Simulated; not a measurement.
# Li4Cl5: results and run times by method

Li4Cl5 has 9 atoms, and is taken here with a charge of −1 and with spin multiplicity 1. A run at the CCSD(T)/def2-SVPD level (183 basis functions) needed 87 s, on 4 threads of an Arm Neoverse V1, building on an earlier run. Every run below took under five minutes.

Neighbour distances: Li–Cl 2.26 to 2.42 Å, Li–Li 2.91 Å. Single points, run with an electronic-structure code. Settings: no search from other starts; started from an earlier run. Hardware for each run: 4 threads of an Arm Neoverse V1.

| Method | Basis | Energy (hartree) | Correlation energy (hartree) | HOMO–LUMO gap (eV) | Wall time | Notes |
| --- | --- | --- | --- | --- | --- | --- |
| BLYP-D4 | def2-TZVPD (298 functions) | −2331.81498 | – | 5.25 | 7.0 s |  |
| PBE-D4 | def2-TZVPD (298 functions) | −2330.79025 | – | 5.37 | 6.5 s | also forces |
| r²SCAN-D4 | def2-TZVPD (298 functions) | −2331.66230 | – | 6.21 | 12 s |  |
| HSE06-D4 | def2-TZVPD (298 functions) | −2330.95510 | – | 6.51 | 11 s |  |
| PBE0-D4 | def2-TZVPD (298 functions) | −2330.99820 | – | 7.19 | 12 s |  |
| ωB97X-V | def2-TZVPD (298 functions) | −2331.47317 | – | 10.45 | 25 s |  |
| MP2 | def2-TZVPD (298 functions) | −2329.16871 | −1.13600 | – | 8.5 s | 25 frozen orbitals |
| CCSD(T) | def2-SVPD (183 functions) | −2328.17633 | −0.88616 | – | 87 s | 25 frozen orbitals |

No ratio to PBE-D4/def2-TZVPD is drawn for the higher levels, since the runs differ in settings.

The CCSD(T)/def2-SVPD run was launched with `dft run in.yaml --threads 4 --pin off --events-out ev --progress --plain --max-ram 4787MiB`.

Each time is the wall time of a single run on a host shared with other jobs, which makes it rough. The times of the program are those of a development build of December 2026. The results hold for the settings shown, and need not be converged.
